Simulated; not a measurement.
# Timings for Ga2NH3F2: BLYP, CCSD(T) and more

Ga2NH3F2 (SMILES [F][Ga]([F])[NH][GaH2]) has 8 atoms, and is taken here as neutral and with spin multiplicity 1. A run at the CCSD(T)/def2-TZVPP level (231 basis functions) needed 3.8 min, on 4 threads of an Arm Neoverse V2. Every run below took under five minutes.

Neighbour distances: Ga–F 1.74 Å, Ga–N 1.80 to 1.84 Å, Ga–H 1.56 Å, N–H 1.01 Å. Single points, run with an electronic-structure code. Hardware for each run: 4 threads of an Arm Neoverse V2.

| Method | Basis | Energy (hartree) | Correlation energy (hartree) | HOMO–LUMO gap (eV) | Dipole (D) | Wall time | Notes |
| --- | --- | --- | --- | --- | --- | --- | --- |
| BLYP-D4 | def2-TZVPP (231 functions) | −4106.30604 | – | 4.83 | – | 2.0 s |  |
| revPBE-D4 | def2-TZVPP (231 functions) | −4105.82707 | – | 4.95 | – | 1.9 s |  |
| B97M-V | def2-TZVPP (231 functions) | −4105.36488 | – | 5.30 | – | 8.5 s |  |
| r²SCAN-D4 | def2-TZVPP (231 functions) | −4106.05548 | – | 5.50 | 3.13 | 4.7 s | also forces |
| HSE06-D4 | def2-TZVPP (231 functions) | −4105.41397 | – | 6.27 | – | 3.7 s |  |
| PBE0-D4 | def2-TZVPP (231 functions) | −4105.42593 | – | 7.04 | – | 3.4 s |  |
| r²SCAN0-D4 | def2-TZVPP (231 functions) | −4105.96622 | – | 7.43 | – | 6.0 s |  |
| B2PLYP | def2-TZVPP (231 functions) | −4105.31431 | – | – | – | 5.5 s | 21 frozen orbitals |
| MP2 | def2-QZVPP (439 functions) | −4103.62745 | −1.72201 | – | – | 22 s | 21 frozen orbitals |
| RPA@PBE | def2-TZVPP (231 functions) | −4103.46931 | −1.76143 | – | – | 5.5 s | 21 frozen orbitals |
| CCSD(T) | def2-TZVPP (231 functions) | −4103.01479 | −1.20347 | – | – | 3.8 min | 21 frozen orbitals |

On like hardware and at like settings, B2PLYP/def2-TZVPP took about 2.8 times as long as BLYP-D4/def2-TZVPP, RPA@PBE/def2-TZVPP about 2.8 times and CCSD(T)/def2-TZVPP about 110 times. No ratio to BLYP-D4/def2-TZVPP is drawn for r²SCAN-D4/def2-TZVPP or MP2/def2-QZVPP, since the runs differ in settings.

The CCSD(T)/def2-TZVPP run was launched with `dft run in.yaml --threads 4 --pin off --events-out ev --progress --plain --max-ram 10444MiB`.

Times are wall-clock times, each measured once on a host shared with other jobs, which makes it rough. The times of the program are those of a development build of December 2026. Unless noted, its times include a search for a lower state from other starts. The results hold for the settings shown, and need not be converged.
